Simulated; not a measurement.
# The cost of calculations on SiO2

SiO2 has 3 atoms, and is taken here with a charge of −1 and with spin multiplicity 4, which need not be its ground state. A run at the CCSD(T)/def2-TZVPPD level (128 basis functions) needed 18 s, on 4 threads of an Intel Xeon at 2.5 GHz, building on an earlier run. Every run below took under a minute.

Neighbour distances: Si–O 1.63 Å. Single points, run with an electronic-structure code. Settings: unrestricted; started from an earlier run. Hardware for each run: 4 threads of an Intel Xeon at 2.5 GHz.

| Method | Basis | Energy (hartree) | Correlation energy (hartree) | Wall time | Notes |
| --- | --- | --- | --- | --- | --- |
| PBE-D4 | def2-TZVPD (123 functions) | −439.66730 | – | 2.8 s | no search from other starts |
| r²SCAN-D4 | def2-TZVPD (123 functions) | −439.86554 | – | 3.7 s | no search from other starts |
| HF | def2-TZVPD (123 functions) | −438.67517 | – | 3.2 s | no search from other starts |
| B3LYP-D4 | def2-TZVPD (123 functions) | −439.97623 | – | 4.7 s | no search from other starts |
| PBE0-D4 | def2-TZVPD (123 functions) | −439.67028 | – | 7.0 s |  |
| r²SCANh-D4 | def2-TZVPD (123 functions) | −439.84867 | – | 8.0 s | no search from other starts |
| B2PLYP | def2-TZVPD (123 functions) | −439.73482 | – | 6.0 s | 7 frozen orbitals; no search from other starts |
| MP2 | def2-TZVPD (123 functions) | −439.16422 | −0.48904 | 2.7 s | 7 frozen orbitals; no search from other starts |
| RPA@PBE | def2-TZVPD (123 functions) | −439.49448 | −0.89480 | 3.2 s | 7 frozen orbitals; no search from other starts |
| CCSD(T) | def2-TZVPPD (128 functions) | −439.24331 | −0.56801 | 18 s | 7 frozen orbitals; no search from other starts |

No ratio to PBE-D4/def2-TZVPD is drawn for the higher levels, because of different settings or a start from an earlier run. The highest filled level lies above zero in at least one run, where the extra charge is then held only by the finite basis. The T1 diagnostic reaches 0.090, so coupled cluster is less dependable here than usual.

The CCSD(T)/def2-TZVPPD run was launched with `dft run in.yaml --threads 4 --pin off --events-out ev --progress --plain --max-ram 3916MiB`.

Times are wall-clock times, each measured once on a shared host, where other jobs can slow it. The times of the program are those of a development build of December 2026. Unless noted, its times include a search for a lower state from other starts. Results belong to these settings; their convergence is not shown here.
